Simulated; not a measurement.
# What B97M-V and r²SCAN cost for C4H6O

C4H6O (SMILES C=CC(=C)O) has 11 atoms, and is taken here as neutral and with spin multiplicity 3, which need not be its ground state. A run at the r²SCAN-D4/def2-SVP level (100 basis functions) took 8.4 s, on 2 threads of an Intel Xeon at 2.5 GHz (Skylake/Cascade Lake). Every run below took under ten seconds.

Neighbour distances: C–O 1.36 Å, C–C 1.33 to 1.46 Å, O–H 0.96 Å, C–H 1.07 to 1.08 Å. Single point, computed with an electronic-structure code. Settings: def2-SVP (100 functions); unrestricted; no search from other starts. r²SCAN-D4 took 8.4 s on 2 threads of an Intel Xeon at 2.5 GHz (Skylake/Cascade Lake). Result: energy −230.79376 hartree.

Another geometry was used too. Neighbour distances: C–O 1.42 Å, C–C 1.40 to 1.53 Å, O–H 1.01 Å, C–H 1.13 to 1.14 Å. The geometry need not be a minimum. Single point, computed with an electronic-structure code. Settings: def2-TZVP (191 functions); unrestricted. B97M-V took 7.5 s on 4 threads of an Intel Xeon Platinum 8488C (Sapphire Rapids). Result: energy −231.15637 hartree.

The r²SCAN-D4/def2-SVP run was launched with `dft run input.yaml --threads 2 --pin off --max-ram 5220MiB --events-out events.jsonl --progress --plain --runs-dir runs`.

Times are wall-clock times, each measured once on a shared host, where other jobs can slow it. The times of the program are those of a development build of December 2026. Unless noted, its times include a search for a lower state from other starts. Results belong to these settings; their convergence is not shown here.
